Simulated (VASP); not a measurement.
# Timings for CmBi: PBE and r²SCAN

The system is a crystal of composition CmBi. A run at the r²SCAN level (2 atoms, 8×8×8 k mesh) needed 72 min in VASP, with 1 MPI rank on an AMD EPYC (Zen 5).

Cell: 2 atoms, space group F-43m, edges of 5.105 Å, angles of 60°, 47.03 Å³ per atom. Single points with populations, computed with VASP 6.6.1. Settings: an 8×8×8 k mesh; spin-polarised. Each run used 1 MPI rank on an AMD EPYC (Zen 5).
- PBE (plane waves to 500 eV with PAW (Bi_d, Cm)): 10 min; gap 0.75 eV, pressure −0.1 GPa, net moment 7.00 μB
- r²SCAN (plane waves to 800 eV with PAW (Bi_d, Cm)): 72 min; no gap, pressure −0.4 GPa, net moment 2.33 μB

No ratio is drawn from the two times, since the runs differ in settings. The time of r²SCAN includes a first step with PBE, which took 13 min.

Each step of the r²SCAN run was launched with `mpirun -np 1 vasp_std > vasp.out`.

Times are wall-clock times, each measured once on a host shared with other jobs, which makes it rough. Gaps are read on the k mesh, which can miss the band edges. Some runs may not have reached the lowest state. Results belong to these settings; their convergence is not shown here.
